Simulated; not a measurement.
Nb2B2 at 9 levels of theory: results, times and hardware

Nb2B2 has 4 atoms, and is taken here as neutral and with spin multiplicity 3, which need not be its ground state. A run at the RPA@PBE/def2-TZVP level (142 basis functions) needed 8.5 s, on 2 threads of an Arm Neoverse V2, building on an earlier run. Every run below took under a minute.

Neighbour distances: Nb–Nb 2.23 Å, Nb–B 2.10 to 2.23 Å, B–B 1.55 Å. Single points, run with an electronic-structure code. Settings: def2-TZVP (142 functions); unrestricted; no search from other starts; core potential; started from an earlier run. Each one ran with 2 threads of an Arm Neoverse V2.

Method        Energy (hartree)  Correlation energy (hartree)  Wall time  Notes
PBE-D4        −163.44595        –                             5.5 s
revPBE-D4     −163.57888        –                             5.5 s
B97M-V        −163.47926        –                             19 s
r²SCAN-D4     −163.47884        –                             14 s
HF            −161.84366        –                             6.5 s
CAM-B3LYP-D4  −163.26528        –                             19 s
PBE0-D4       −163.34907        –                             7.5 s
PBE-QIDH      −163.16363        –                             16 s       2 frozen orbitals
RPA@PBE       −163.17409        −1.43771                      8.5 s      2 frozen orbitals

No ratio to PBE-D4 is drawn for the higher levels, because of a start from an earlier run. ⟨S²⟩ of the unrestricted determinant reaches 3.83, against 2.00 for a pure spin state.

The RPA@PBE run was launched with:
    dft run in.yaml --threads 2 --pin off --events-out ev --progress --plain --max-ram 4352MiB

Times are wall-clock times, each measured once on a host shared with other jobs, which makes it rough. The program was a development build of December 2026, and later builds may differ in speed. The results hold for the settings shown, and need not be converged.
